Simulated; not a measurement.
# Timings for CH3AlF2O2: HF and r²SCAN

CH3AlF2O2 has 9 atoms, and is taken here as neutral and with spin multiplicity 1. A run at the r²SCAN-D4/def2-SVP level (103 basis functions) needed 1.6 s, on 2 threads of an Arm Neoverse V2.

Neighbour distances include: Al–F 1.68 Å, Al–O 1.65 to 1.96 Å, C–O 1.12 Å, Al–H 1.50 Å. No bond of normal length joins CH2AlFO2 and HF, which come within 1.81 Å. Single points, run with an electronic-structure code. Each run used 2 threads of an Arm Neoverse V2.

| Method | Basis | Energy (hartree) | Wall time | Notes |
| --- | --- | --- | --- | --- |
| r²SCAN-D4 | def2-SVP (103 functions) | −631.97903 | 1.6 s | no search from other starts |
| HF | STO-3G (37 functions) | −621.91043 | 0.14 s |  |

No cost ratio is given, since the runs differ in settings.

The r²SCAN-D4/def2-SVP run was launched with `dft run input.yaml --threads 2 --pin off --max-ram 4350MiB --events-out events.jsonl --progress --plain --runs-dir runs`.

Each time is the wall time of a single run on a host shared with other jobs, which makes it rough. The times of the program are those of a development build of December 2026. Unless noted, its times include a search for a lower state from other starts. The results hold for the settings shown, and need not be converged.
